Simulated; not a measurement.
# What PBE and CCSD(T) cost for C2H5BSi

C2H5BSi has 9 atoms, and is taken here as neutral and with spin multiplicity 1. A run at the CCSD(T)/def2-TZVPP level (205 basis functions) finished in 48 s, on 2 threads of an Arm Neoverse V2. Every run below took under a minute.

Neighbour distances include: B–Si 1.84 Å, C–C 1.48 Å, B–C 1.43 Å, Si–H 1.67 Å. Single points, computed with an electronic-structure code. Settings: def2-TZVPP (205 functions). Each one ran with 2 threads of an Arm Neoverse V2.

| Method | Energy (hartree) | Correlation energy (hartree) | HOMO–LUMO gap (eV) | Wall time | Notes |
| --- | --- | --- | --- | --- | --- |
| PBE-D4 | −393.20587 | – | – | 2.3 s |  |
| r²SCAN-D4 | −393.40155 | – | – | 4.1 s |  |
| B3LYP-D4 | −393.53748 | – | – | 2.5 s |  |
| PBE0-D4 | −393.24179 | – | 3.61 | 2.7 s |  |
| ωB97M-V | −393.41429 | – | – | 8.5 s |  |
| CCSD(T) | −392.79898 | −0.61978 | – | 48 s | 8 frozen orbitals |

On like hardware and at like settings, r²SCAN-D4 took about 1.8 times as long as PBE-D4, ωB97M-V about 3.7 times and CCSD(T) about 21 times.

The CCSD(T) run was launched with `dft run in.yaml --threads 2 --pin off --events-out ev --progress --plain --max-ram 4352MiB`.

Times are wall-clock times, each measured once on a host shared with other jobs, which makes it rough. The times of the program are those of a development build of December 2026. Unless noted, its times include a search for a lower state from other starts. Results belong to these settings; their convergence is not shown here.
